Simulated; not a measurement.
# C4H7B2N: results and run times by method

C4H7B2N (SMILES BC1=C(N)BC=C1) has 14 atoms, and is taken here as neutral and with spin multiplicity 1. A run at the r²SCAN-D4/def2-SVP level (133 basis functions) finished in 5.7 s, on 2 threads of an AMD EPYC (Zen 3). Every run below took under ten seconds.

Neighbour distances include: C–N 1.33 Å, C–C 1.36 to 1.47 Å, B–C 1.51 to 1.62 Å, N–H 1.00 to 1.01 Å. Single points, computed with an electronic-structure code. Hardware for each run: 2 threads of an AMD EPYC (Zen 3).

| Method | Basis | Energy (hartree) | HOMO–LUMO gap (eV) | Wall time | Notes |
| --- | --- | --- | --- | --- | --- |
| r²SCAN-D4 | def2-SVP (133 functions) | −260.68189 | 1.49 | 5.7 s | no search from other starts |
| HF | STO-3G (42 functions) | −256.10317 | – | 0.78 s |  |

No cost ratio is given, since the runs differ in settings.

The r²SCAN-D4/def2-SVP run was launched with `dft run input.yaml --threads 2 --pin off --max-ram 5220MiB --events-out events.jsonl --progress --plain --runs-dir runs`.

Times are wall-clock times, each measured once on a host shared with other jobs, which makes it rough. The program was a development build of December 2026, and later builds may differ in speed. Unless noted, its times include a search for a lower state from other starts. Results belong to these settings; their convergence is not shown here.
